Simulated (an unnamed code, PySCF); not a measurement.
# What PBE and CCSD(T) cost for CF2

CF2 has 3 atoms, and is taken here with a charge of +2 and with spin multiplicity 1. A run at the CCSD(T)/def2-TZVPP level (93 basis functions) took 28 s in PySCF, on 1 thread of an Arm Neoverse V1. Every run below took under a minute.

Neighbour distances: C–F 1.21 Å. Single points, run with PySCF 2.14.0. Settings: def2-TZVPP (93 functions). Each run used 1 thread of an Arm Neoverse V1.
- PBE-D4: 9.0 s; energy −236.35013 hartree, HOMO–LUMO gap 4.15 eV
- B3LYP-D4: 9.0 s; energy −236.55354 hartree, HOMO–LUMO gap 6.61 eV
- PBE0-D4: 9.6 s; energy −236.32336 hartree, HOMO–LUMO gap 7.29 eV
- ωB97M-V: 38 s; energy −236.50904 hartree, HOMO–LUMO gap 12.30 eV
- CCSD(T) (3 frozen orbitals): 28 s; energy −236.18816 hartree, correlation energy −0.65373 hartree

No ratio to PBE-D4 is drawn for the higher levels, since the runs differ in settings.

Another geometry was used too. Neighbour distances: C–F 1.23 Å. Single point, run with the unnamed code. Settings: 6-31G* (45 functions); unrestricted; MP2 (3 frozen orbitals). Result: energy −235.89390 hartree, correlation energy −0.47683 hartree.

The CCSD(T)/def2-TZVPP run was launched with `OMP_NUM_THREADS=1 python job.py`.

Times are wall-clock times, each measured once on a shared host, where other jobs can slow it. The unnamed code was a development build of December 2026. The results hold for the settings shown, and need not be converged.
